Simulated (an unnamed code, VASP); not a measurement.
# What r²SCAN cost for Ba2LuSbO6

The system is a crystal of composition Ba2LuSbO6. A run at the r²SCAN level (10 atoms, 6×6×6 k mesh) needed 2.0 min in the unnamed code, on 1 thread of an Arm Neoverse V1, building on an earlier run.

Cell: 10 atoms, space group Fm-3m, edges of 5.959 Å, angles of 60°, 14.96 Å³ per atom. Single point with forces and stress, computed with VASP 6.6.1. Settings: plane waves to 520 eV with PAW (Ba_sv, Lu_3, O, Sb); a 6×6×6 k mesh; no spin polarisation; PBE with 1 MPI rank on an AMD EPYC 7R43 (Zen 3). Result: gap 3.20 eV, pressure 0.1 GPa, largest force 0.032 eV/Å.

Another cell: 10 atoms, space group Fm-3m, edges of 6.022 Å, angles of 60°, 15.44 Å³ per atom. Single point with forces, stress, bands on a path, DOS, Bader charges, populations and fields on a grid, computed with the unnamed code. Settings: plane waves to 500 eV with PAW; a 6×6×6 k mesh; no spin polarisation; started from an earlier run. r²SCAN took 2.0 min on 1 thread of an Arm Neoverse V1. Result: gap 3.84 eV, pressure −7.0 GPa, largest force 0.137 eV/Å.

The r²SCAN run was launched with `dft run input.yaml --threads 1 --pin off --max-ram 2560MiB --backend cpu --events-out ev --progress --plain --runs-dir out`.

Each time is the wall time of a single run on a host shared with other jobs, which makes it rough. The times of the unnamed code are those of a development build of December 2026. Gaps are read on the k mesh, which can miss the band edges. The results hold for the settings shown, and need not be converged.
